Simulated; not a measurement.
# CH5AlBCl: results and run times by method

CH5AlBCl has 9 atoms, and is taken here as neutral and with spin multiplicity 1. A run at the CCSD(T)/def2-TZVPP level (216 basis functions) finished in 96 s, on 2 threads of an Arm Neoverse V1. Every run below took under five minutes.

Neighbour distances include: C–Cl 1.82 Å, B–Cl 2.18 Å, Al–B 2.12 Å, B–C 1.57 Å. Single points, run with an electronic-structure code. Each run used 2 threads of an Arm Neoverse V1.

| Method | Basis | Energy (hartree) | Correlation energy (hartree) | HOMO–LUMO gap (eV) | Dipole (D) | Wall time | Notes |
| --- | --- | --- | --- | --- | --- | --- | --- |
| LDA | def2-TZVPP (216 functions) | −765.35259 | – | 3.50 | – | 1.8 s |  |
| revPBE-D4 | def2-TZVPP (216 functions) | −768.44561 | – | 3.73 | – | 3.1 s |  |
| B97M-V | def2-TZVPP (216 functions) | −768.42052 | – | 4.05 | – | 14 s |  |
| r²SCAN-D4 | def2-TZVPP (216 functions) | −768.47859 | – | 4.20 | 2.07 | 8.0 s | also forces |
| HSE06-D4 | def2-TZVPP (216 functions) | −768.21372 | – | 4.84 | – | 5.5 s |  |
| PBE0-D4 | def2-TZVPP (216 functions) | −768.23258 | – | 5.61 | – | 5.0 s |  |
| ωB97X-V | def2-TZVPP (216 functions) | −768.45712 | – | 9.85 | – | 13 s |  |
| PBE-QIDH | def2-TZVPP (216 functions) | −768.04364 | – | – | – | 8.5 s | 12 frozen orbitals |
| MP2 | def2-QZVPP (404 functions) | −767.48139 | −0.59013 | – | – | 33 s | 12 frozen orbitals |
| RPA@PBE | def2-TZVPP (216 functions) | −767.80005 | −0.97890 | – | – | 7.0 s | 12 frozen orbitals |
| CCSD(T) | def2-TZVPP (216 functions) | −767.49435 | −0.62585 | – | – | 96 s | 12 frozen orbitals |

At the same numerical settings on the same kind of machine, PBE-QIDH/def2-TZVPP took about 4.7 times as long as LDA/def2-TZVPP, RPA@PBE/def2-TZVPP about 3.9 times and CCSD(T)/def2-TZVPP about 53 times. No ratio to LDA/def2-TZVPP is drawn for r²SCAN-D4/def2-TZVPP or MP2/def2-QZVPP, since the runs differ in settings.

The CCSD(T)/def2-TZVPP run was launched with `dft run in.yaml --threads 2 --pin off --events-out ev --progress --plain --max-ram 4352MiB`.

Times are wall-clock times, each measured once on a shared host, where other jobs can slow it. The program was a development build of December 2026, and later builds may differ in speed. Unless noted, its times include a search for a lower state from other starts. The results hold for the settings shown, and need not be converged.
